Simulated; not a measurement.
The cost of calculations on S4

S4 has 4 atoms, and is taken here with a charge of −1 and with spin multiplicity 4, which need not be its ground state. A run at the CCSD(T)/def2-TZVPD level (184 basis functions) took 6.4 min, on 4 threads of an Arm Neoverse V2, building on an earlier run.

Neighbour distances: S–S 1.96 Å. No bond of normal length joins S2 and S2, which come within 3.43 Å. Single points, run with an electronic-structure code. Settings: def2-TZVPD (184 functions); unrestricted; no search from other starts; started from an earlier run. Each run used 4 threads of an Arm Neoverse V2.

Method      Energy (hartree)  Correlation energy (hartree)  Wall time  Notes
PBE-D4      −1592.22321       –                             3.1 s
revPBE-D4   −1592.62029       –                             3.4 s
r²SCAN-D4   −1592.78129       –                             7.5 s
HF          −1590.19981       –                             9.0 s
HSE06-D4    −1592.30081       –                             5.5 s
PBE0-D4     −1592.32904       –                             5.5 s
r²SCANh-D4  −1592.76885       –                             8.5 s
PBE-QIDH    −1591.96159       –                             9.0 s      20 frozen orbitals
RPA@PBE     −1591.27839       −1.13471                      5.5 s      20 frozen orbitals
CCSD(T)     −1590.96447       −0.76463                      6.4 min    20 frozen orbitals

No ratio to PBE-D4 is drawn for the higher levels, because of different settings or a start from an earlier run. The highest filled level lies above zero in at least one run, where the extra charge is then held only by the finite basis.

The CCSD(T) run was launched with:
    dft run in.yaml --threads 4 --pin off --events-out ev --progress --plain --max-ram 3916MiB

Times are wall-clock times, each measured once on a host shared with other jobs, which makes it rough. The times of the program are those of a development build of December 2026. Results belong to these settings; their convergence is not shown here.
